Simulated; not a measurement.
# Timings for C2H16NiO6S: PBE, PBE0 and more

C2H16NiO6S has 26 atoms, and is taken here with a charge of +3 and with spin multiplicity 4, which need not be its ground state. A run at the PBE0-D4/def2-TZVP level (426 basis functions) needed 5.5 min, on 4 threads of an Arm Neoverse V1.

Neighbour distances include: Ni–O 2.01 to 2.09 Å, S–O 1.59 Å, C–S 1.81 Å, O–H 0.98 Å. Single points, computed with an electronic-structure code. Settings: def2-TZVP (426 functions); unrestricted; no search from other starts. Each run used 4 threads of an Arm Neoverse V1.
- PBE-D4 (started from an earlier run): 23 s; energy −2441.92531 hartree
- r²SCAN-D4 (started from an earlier run): 49 s; energy −2442.62038 hartree
- PBE0-D4: 5.5 min; energy −2441.95558 hartree

No ratio to PBE-D4 is drawn for r²SCAN-D4 or PBE0-D4, because of different settings or a start from an earlier run.

The PBE0-D4 run was launched with `dft run in.yaml --threads 4 --pin off --events-out ev --progress --plain --max-ram 9574MiB`.

Each time is the wall time of a single run on a shared host, where other jobs can slow it. The times of the program are those of a development build of December 2026. Results belong to these settings; their convergence is not shown here.
